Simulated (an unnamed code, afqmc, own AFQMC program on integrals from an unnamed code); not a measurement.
# Timings for BGeH: PBE, CCSDT(Q) and more

BGeH has 3 atoms, and is taken here as neutral and with spin multiplicity 1. A run at the CCSDT(Q)/cc-pVTZ level (87 basis functions) finished in 64 s in the unnamed code, on 1 thread of an Arm Neoverse V2.

Neighbour distances: B–Ge 1.96 Å, B–H 1.19 Å. The geometry need not be a minimum. Single points, run with the unnamed code.

| Method | Basis | Energy (hartree) | Correlation energy (hartree) | Wall time | Hardware | Notes |
| --- | --- | --- | --- | --- | --- | --- |
| PBE | cc-pVTZ (87 functions) | −2102.02332 | – | 14 s | 1 thread, Arm Neoverse V2 | unrestricted |
| revPBE | cc-pVTZ (87 functions) | −2102.21995 | – | 14 s | 1 thread, Arm Neoverse V2 | unrestricted |
| B97M-V | cc-pVTZ (87 functions) | −2101.99661 | – | 41 s | 1 thread, Arm Neoverse V2 | unrestricted |
| r²SCAN | cc-pVTZ (87 functions) | −2102.35522 | – | 38 s | 1 thread, Arm Neoverse V2 | unrestricted |
| HF | cc-pVTZ (87 functions) | −2100.58221 | – | 6.0 s | 1 thread, Arm Neoverse V2 | unrestricted |
| B3LYP | cc-pVTZ (87 functions) | −2102.43565 | – | 8.0 s | 1 thread, Arm Neoverse V2 | unrestricted |
| PBE0 | cc-pVTZ (87 functions) | −2102.08016 | – | 11 s | 1 thread, Arm Neoverse V2 | unrestricted |
| ωB97M-V | cc-pVTZ (87 functions) | −2102.24814 | – | 31 s | 1 thread, Arm Neoverse V2 | unrestricted |
| PBE-QIDH | cc-pVTZ (87 functions) | −2101.68633 | – | 12 s | 1 thread, Arm Neoverse V2 | 15 frozen orbitals; unrestricted |
| MP2 | aug-cc-pVDZ (68 functions) | −2100.63731 | −0.12916 | 7.0 s | 1 thread, Arm Neoverse V2 | 15 frozen orbitals; unrestricted; also forces |
| RPA@PBE | cc-pVTZ (87 functions) | −2100.87840 | −0.32421 | 19 s | 1 thread, Arm Neoverse V2 | 15 frozen orbitals; unrestricted |
| SC-NEVPT2(2,2) | cc-pVDZ (46 functions) | −2100.61767 | – | 1.4 s | 1 thread, Intel Xeon 6975P-C (Granite Rapids) | frozen core |
| CCSD(T) | cc-pVTZ (87 functions) | −2100.75852 | −0.20923 | 2.6 s | 1 thread, Arm Neoverse V2 | 15 frozen orbitals |
| CCSD(T) | def2-QZVPP (176 functions) | −2100.77105 | −0.21768 | 6.0 s | 1 × NVIDIA H100 + 2 threads, AMD EPYC 7R13 (Zen 3) | 15 frozen orbitals |
| full CI | cc-pVDZ (46 functions) | −2100.65947 | – | 17 s | 1 × NVIDIA H100 + 2 threads, AMD EPYC 7R13 (Zen 3) | 15 frozen orbitals |

No ratio to PBE/cc-pVTZ is drawn for the higher levels, because of different hardware or settings or searches for a lower state. ⟨S²⟩ of the unrestricted determinant reaches 1.02, against 0.00 for a pure spin state.

The geometry is the same as above. Single points, run with afqmc (an in-house AFQMC program). Settings: 8 correlated electrons; integrals made beforehand.

| Method | Basis | Energy (hartree) | Hardware | Notes |
| --- | --- | --- | --- | --- |
| AFQMC/HF | cc-pVDZ (46 functions) | −2100.65538 | 1 thread, Intel Xeon Platinum 8488C (Sapphire Rapids) | phaseless, with the HF trial state; statistical error 1.30 millihartree |
| AFQMC/HF | cc-pVTZ (87 functions) | −2100.75942 | 1 × NVIDIA H100 + 2 threads, AMD EPYC 7R13 (Zen 3) | phaseless, with the HF trial state; statistical error 0.83 millihartree |

Another geometry was used too. Neighbour distances: B–Ge 1.96 Å. No bond of normal length joins BGe and H, which come within 2.57 Å. The geometry need not be a minimum. Single points, computed with the unnamed code.

| Method | Basis | Energy (hartree) | Correlation energy (hartree) | Wall time | Hardware | Notes |
| --- | --- | --- | --- | --- | --- | --- |
| PBE | cc-pVDZ (46 functions) | −2101.80806 | – | 5.5 s | 1 thread, Intel Xeon 6975P-C (Granite Rapids) | unrestricted |
| CCSDT(Q) | cc-pVTZ (87 functions) | −2100.62388 | −0.26418 | 64 s | 1 thread, Arm Neoverse V2 | 15 frozen orbitals |

No ratio is drawn from the two times, since the runs differ in hardware and settings. ⟨S²⟩ of the unrestricted determinant reaches 1.47, against 0.00 for a pure spin state.

The CCSDT(Q)/cc-pVTZ run was launched with `dft run in.yaml --threads 1 --pin off --events-out ev --progress --plain --max-ram 2393MiB`.

Times are wall-clock times, each measured once on a shared host, where other jobs can slow it. Other jobs may have used the GPU too. The times of the unnamed code are those of a development build of December 2026. Unless noted, its times include a search for a lower state from other starts. The results hold for the settings shown, and need not be converged.
